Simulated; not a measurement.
# The cost of calculations on FePb2O4

The system is a crystal of composition FePb2O4. A run at the r²SCAN level (7 atoms, 8×8×8 k mesh) took 2.8 min, on 1 thread of an Intel Xeon Platinum 8259CL (Cascade Lake).

Starting cell: 7 atoms, space group I4/mmm, edges of 7.245 Å, angles of 148.4°, 148.4° and 45.4°, 14.90 Å³ per atom. Relaxation of cell and atoms, computed with an electronic-structure code. Further output: populations. Settings: plane waves to 420 eV with PAW; a 4×4×4 k mesh; spin-polarised. PBE took 77 s on 1 thread of an Intel Xeon Platinum 8259CL (Cascade Lake). Result: relaxed volume 13.85 Å³/atom, no gap, net moment 2.98 μB.

Another cell: 7 atoms, space group I4/mmm, edges of 5.302 Å, angles of 113.3°, 113.3° and 102.1°, 16.19 Å³ per atom. Single point with forces, stress and populations, computed with an electronic-structure code. Settings: plane waves to 500 eV with PAW; an 8×8×8 k mesh; spin-polarised. r²SCAN took 2.8 min on 1 thread of an Intel Xeon Platinum 8259CL (Cascade Lake). Result: no gap, pressure −1.1 GPa, net moment 3.81 μB.

The r²SCAN run was launched with `dft run input.yaml --threads 1 --pin off --max-ram 2560MiB --backend cpu --events-out ev --progress --plain --runs-dir out`.

Each time is the wall time of a single run on a host shared with other jobs, which makes it rough. The program was a development build of December 2026, and later builds may differ in speed. With spin, its times can include a search for a lower state. The 4×4×4 mesh is coarse, and a denser one would cost more. Some runs may not have reached the lowest state. The results hold for the settings shown, and need not be converged.
